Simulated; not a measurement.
# What PBE and r²SCAN cost for RhBi3

The system is a crystal of composition RhBi3. A relaxation of cell and atoms at the r²SCAN level (4 atoms, 4×4×4 k mesh) needed 23 s, on 1 thread of a virtual AMD Turin (Zen 5). Every run below took under a minute.

Starting cell: 4 atoms, space group Pm-3m, edges of 4.791 Å, angles of 90°, 27.49 Å³ per atom. Relaxations of cell and atoms, computed with an electronic-structure code. Settings: no spin polarisation.

| Method | Basis | k mesh | Relaxed volume (Å³/atom) | Gap (eV) | Wall time | Hardware |
| --- | --- | --- | --- | --- | --- | --- |
| PBE | PAW, 420 eV | 10×10×10 | 26.01 | none | 58 s | 1 thread, Intel Xeon Platinum 8488C (Sapphire Rapids) |
| r²SCAN | PAW, 500 eV | 4×4×4 | 25.47 | none | 23 s | 1 thread, virtual AMD Turin (Zen 5) |

No ratio is drawn from the two times, since the runs differ in hardware and settings.

The r²SCAN run was launched with `dft run input.yaml --threads 1 --pin off --max-ram 3072MiB --backend cpu --events-out ev --progress --plain --runs-dir out`.

Times are wall-clock times, each measured once on a shared host, where other jobs can slow it. The times of the program are those of a development build of December 2026. The results hold for the settings shown, and need not be converged.
